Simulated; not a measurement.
# SnS at 7 levels of theory: results, times and hardware

The system is a crystal of composition SnS. A run at the G₀W₀@PBE level (4 atoms, 2×4×4 k mesh) took 7.1 min, on 2 threads of an Arm Neoverse N1. Every run below took under ten minutes.

Cell: 4 atoms, space group Aem2, edges of 6.294, 4.061 and 4.061 Å, angles of 89.2°, 90° and 90°, 25.94 Å³ per atom. Single points, run with an electronic-structure code. Settings: no spin polarisation.

| Method | Basis | k mesh | Gap (eV) | Pressure (GPa) | Largest force (eV/Å) | Wall time | Hardware | Notes |
| --- | --- | --- | --- | --- | --- | --- | --- | --- |
| PBE | PAW, 420 eV | 4×6×6 | 0.70 | 2.1 | 0.219 | 21 s | 2 threads, Arm Neoverse N1 | also forces, stress, bands on a path and fields on a grid |
| r²SCAN | PAW, 500 eV | 4×6×6 | 0.91 | 0.9 | 0.032 | 26 s | 2 threads, Arm Neoverse N1 | also forces, stress, bands on a path and fields on a grid |
| HSE06 | PAW, 420 eV | 2×4×4 | 1.23 | 0.6 | 0.270 | 23 s | 4 threads, Arm Neoverse V1 | also forces, stress and fields on a grid |
| PBE0 | PAW, 420 eV | 4×4×4 | 1.81 | 0.4 | 0.147 | 4.2 min | 2 threads, Arm Neoverse N1 | also forces, stress and bands on a path |
| G₀W₀@PBE | PAW, 420 eV | 2×4×4 | 1.21 | – | – | 7.1 min | 2 threads, Arm Neoverse N1 | 309 empty bands; screening to 120 eV; contour deformation |

No ratio to PBE is drawn for the higher levels, since the runs differ in hardware or settings. The 1.21 eV of G₀W₀@PBE is a quasiparticle gap; its starting point has 0.70 eV.

Starting cell: 4 atoms, space group Aem2, edges of 6.479, 3.979 and 3.979 Å, angles of 89.8°, 90° and 90°, 25.64 Å³ per atom. Relaxations of cell and atoms, run with an electronic-structure code. Settings: a 4×6×6 k mesh; no spin polarisation. Each run used 2 threads of an Arm Neoverse N1.

| Method | Basis | Relaxed volume (Å³/atom) | Gap (eV) | Wall time | Notes |
| --- | --- | --- | --- | --- | --- |
| PBE-D4 | PAW, 420 eV | 26.34 | 0.90 | 1.7 min | also fields on a grid |
| r²SCAN+rVV10 | PAW, 500 eV | 25.94 | 0.90 | 3.6 min |  |

No cost ratio is given, since the runs differ in settings.

The G₀W₀@PBE run was launched with `dft run input.yaml --threads 2 --pin off --max-ram 2211MiB --backend cpu --events-out ev --progress --plain --runs-dir out`.

Each time is the wall time of a single run on a host shared with other jobs, which makes it rough. The times of the program are those of a development build of December 2026. Gaps are read on the k mesh, which can miss the band edges. Results belong to these settings; their convergence is not shown here.
